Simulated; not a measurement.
# How long does MP2 take for C4H10Cl3GeN?

C4H10Cl3GeN has 19 atoms, and is taken here as neutral and with spin multiplicity 1. A run at the MP2/def2-SVP level (206 basis functions) took 5.5 s, on 4 threads of an Arm Neoverse V2, building on an earlier run. Every run below took under a minute.

Neighbour distances include: Ge–Cl 2.16 to 2.18 Å, Ge–N 1.82 Å, C–N 1.48 Å, C–C 1.54 Å. Single points, computed with an electronic-structure code. Settings: no search from other starts. Hardware for each run: 4 threads of an Arm Neoverse V2.

| Method | Basis | Energy (hartree) | Correlation energy (hartree) | HOMO–LUMO gap (eV) | Dipole (D) | Wall time | Notes |
| --- | --- | --- | --- | --- | --- | --- | --- |
| PBE-D4 | def2-TZVP (374 functions) | −3669.93630 | – | 3.68 | – | 7.0 s | started from an earlier run |
| r²SCAN-D4 | def2-TZVP (374 functions) | −3670.86432 | – | 4.20 | 3.23 | 15 s | started from an earlier run; also forces |
| HF | 6-31G (131 functions) | −3665.20848 | – | 12.75 | – | 1.8 s |  |
| B3LYP-D4 | 6-31G (131 functions) | −3670.56429 | – | 5.02 | – | 3.4 s |  |
| PBE0-D4 | def2-TZVP (374 functions) | −3670.13035 | – | 6.03 | – | 16 s | started from an earlier run |
| ωB97M-V | def2-TZVP (374 functions) | −3670.79676 | – | 10.40 | – | 35 s | started from an earlier run |
| B2PLYP | def2-TZVP (374 functions) | −3670.11946 | – | – | – | 25 s | 29 frozen orbitals; started from an earlier run |
| MP2 | def2-SVP (206 functions) | −3666.28710 | −1.37186 | – | – | 5.5 s | 29 frozen orbitals; started from an earlier run |

On like hardware and at like settings, B3LYP-D4/6-31G took about 1.9 times as long as HF/6-31G. No ratio to HF/6-31G is drawn for the other higher levels, since the runs differ in settings.

The MP2/def2-SVP run was launched with `dft run in.yaml --threads 4 --pin off --events-out ev --progress --plain --max-ram 6963MiB`.

Times are wall-clock times, each measured once on a host shared with other jobs, which makes it rough. The times of the program are those of a development build of December 2026. The results hold for the settings shown, and need not be converged.
